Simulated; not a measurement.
# CH2AlCuGe: results and run times by method

CH2AlCuGe (SMILES [Cu][AlH][CH]=[Ge]) has 6 atoms, and is taken here as neutral and with spin multiplicity 1. A run at the r²SCAN-D4/def2-SVP level (105 basis functions) took 2.4 s, on 2 threads of an Arm Neoverse V2.

Neighbour distances include: Cu–Al 2.34 Å, Ge–C 1.81 Å, Al–C 1.97 Å, Al–H 1.61 Å. Single points, run with an electronic-structure code. Each one ran with 2 threads of an Arm Neoverse V2.

| Method | Basis | Energy (hartree) | Wall time | Notes |
| --- | --- | --- | --- | --- |
| r²SCAN-D4 | def2-SVP (105 functions) | −3998.51903 | 2.4 s | no search from other starts |
| HF | STO-3G (52 functions) | −3949.51060 | 5.7 s |  |

No cost ratio is given, since the runs differ in settings.

The r²SCAN-D4/def2-SVP run was launched with `dft run input.yaml --threads 2 --pin off --max-ram 4350MiB --events-out events.jsonl --progress --plain --runs-dir runs`.

Each time is the wall time of a single run on a shared host, where other jobs can slow it. The program was a development build of December 2026, and later builds may differ in speed. Unless noted, its times include a search for a lower state from other starts. Results belong to these settings; their convergence is not shown here.
